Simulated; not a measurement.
What PBE and PBE0 cost for In4H8O10

In4H8O10 has 22 atoms, and is taken here with a charge of −1 and with spin multiplicity 2. A run at the PBE0-D4/def2-SVP level (284 basis functions) needed 15 s, on 4 threads of an Intel Xeon 6975P-C (Granite Rapids). Every run below took under a minute.

Neighbour distances: In–In 3.20 to 3.25 Å, In–O 2.01 to 2.27 Å, O–H 0.98 to 1.03 Å. Single points, run with an electronic-structure code. Settings: def2-SVP (284 functions); unrestricted; no search from other starts; core potential. Each run used 4 threads of an Intel Xeon 6975P-C (Granite Rapids).

Method   Energy (hartree)  Wall time  Notes
PBE-D4   −1516.62194       7.5 s      started from an earlier run
PBE0-D4  −1516.57299       15 s

No ratio is drawn from the two times, since the runs differ in settings. The highest filled level lies above zero in at least one run, where the extra charge is then held only by the finite basis.

The PBE0-D4 run was launched with:
    dft run in.yaml --threads 4 --pin off --events-out ev --progress --plain --max-ram 6963MiB

Times are wall-clock times, each measured once on a host shared with other jobs, which makes it rough. The times of the program are those of a development build of December 2026. Results belong to these settings; their convergence is not shown here.
